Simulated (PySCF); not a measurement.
# What TPSS and ωB97X cost for C4H6N

C4H6N has 11 atoms, and is taken here with a charge of +1 and with spin multiplicity 1. A run at the ωB97X-D3(BJ)/ma-def2-TZVP level (211 basis functions) needed 8.1 s in PySCF, on 1 thread of an Arm Neoverse V2.

Neighbour distances: C–N 1.17 Å, C–C 1.39 to 1.49 Å, C–H 1.10 Å. Single points, computed with PySCF 2.14.0 (with in-house routines). Settings: density fitting. Hardware for each run: 1 thread of an Arm Neoverse V2.

| Method | Basis | Energy (hartree) | HOMO–LUMO gap (eV) | Wall time |
| --- | --- | --- | --- | --- |
| TPSS-D3(BJ) | 6-31+G* (102 functions) | −210.47806 | 3.14 | 8.7 s |
| ωB97X-D3(BJ) | ma-def2-TZVP (211 functions) | −210.58727 | 9.90 | 8.1 s |

No cost ratio is given, since the runs differ in settings.

Times are wall-clock times, each measured once on a shared host, where other jobs can slow it. The results hold for the settings shown, and need not be converged.
